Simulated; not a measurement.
How long does r²SCAN take for LaPd2Sb2?

The system is a crystal of composition LaPd2Sb2. A relaxation of cell and atoms at the r²SCAN level (10 atoms, 8×8×4 k mesh) finished in 17 min, on 1 thread of an Arm Neoverse N1.

Starting cell: 10 atoms, space group P4/nmm, edges of 4.697, 4.697 and 10.407 Å, angles of 90°, 22.96 Å³ per atom. Relaxations of cell and atoms, computed with an electronic-structure code. Settings: an 8×8×4 k mesh; no spin polarisation.

Method  Basis        Relaxed volume (Å³/atom)  Gap (eV)  Wall time  Hardware
PBE     PAW, 420 eV  23.33                     none      11 min     1 thread, Intel Xeon at 2.5 GHz (Skylake/Cascade Lake)
r²SCAN  PAW, 500 eV  22.96                     none      17 min     1 thread, Arm Neoverse N1

No ratio is drawn from the two times, since the runs differ in hardware and settings.

The r²SCAN run was launched with:
    dft run input.yaml --threads 1 --pin off --max-ram 2560MiB --backend cpu --events-out ev --progress --plain --runs-dir out

Times are wall-clock times, each measured once on a host shared with other jobs, which makes it rough. The program was a development build of December 2026, and later builds may differ in speed. Results belong to these settings; their convergence is not shown here.
